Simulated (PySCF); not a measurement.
# LaH3O3: results and run times by method

LaH3O3 has 7 atoms, and is taken here as neutral and with spin multiplicity 1. A run at the CCSD(T)/def2-TZVP level (151 basis functions) needed 13 min in PySCF, on 2 threads of an Intel Xeon at 2.5 GHz (Skylake/Cascade Lake).

Neighbour distances: La–O 2.18 Å, O–H 0.95 Å. Single points, run with PySCF 2.14.0. Settings: density fitting; core potential. Each run used 2 threads of an Intel Xeon at 2.5 GHz (Skylake/Cascade Lake).

| Method | Basis | Energy (hartree) | Correlation energy (hartree) | HOMO–LUMO gap (eV) | Dipole (D) | Wall time | Notes |
| --- | --- | --- | --- | --- | --- | --- | --- |
| PBE-D4 | def2-TZVPP (191 functions) | −259.13420 | – | 4.10 | 1.57 | 28 s |  |
| SVWN5 | def2-TZVPP (191 functions) | −257.66477 | – | 4.22 | 1.51 | 20 s |  |
| r²SCAN-D4 | def2-TZVPP (191 functions) | −259.25317 | – | 4.93 | 1.68 | 45 s |  |
| B3LYP-D4 | def2-TZVPP (191 functions) | −259.37375 | – | 5.81 | 1.69 | 23 s |  |
| PBE0-D4 | def2-TZVPP (191 functions) | −259.10461 | – | 6.38 | 1.70 | 19 s |  |
| ωB97M-V | def2-TZVPP (191 functions) | −259.19997 | – | 9.79 | 1.76 | 98 s |  |
| PBE-QIDH | def2-TZVPP (191 functions) | −259.01078 | – | – | – | 20 s | 3 frozen orbitals |
| MP2 | def2-QZVPP (342 functions) | −258.88179 | −1.09447 | – | – | 17 s | 3 frozen orbitals |
| CCSD(T) | def2-TZVP (151 functions) | −258.74939 | −0.98776 | – | – | 13 min | 3 frozen orbitals |

With matching settings and hardware, r²SCAN-D4/def2-TZVPP took about 1.6 times as long as PBE-D4/def2-TZVPP, ωB97M-V/def2-TZVPP about 3.4 times and PBE-QIDH/def2-TZVPP about 0.71 times. A ratio under one can come from fewer iterations or a quieter host. No ratio to PBE-D4/def2-TZVPP is drawn for MP2/def2-QZVPP or CCSD(T)/def2-TZVP, since the runs differ in settings.

The CCSD(T)/def2-TZVP run was launched with `python input.py`.

Each time is the wall time of a single run on a shared host, where other jobs can slow it. The results hold for the settings shown, and need not be converged.
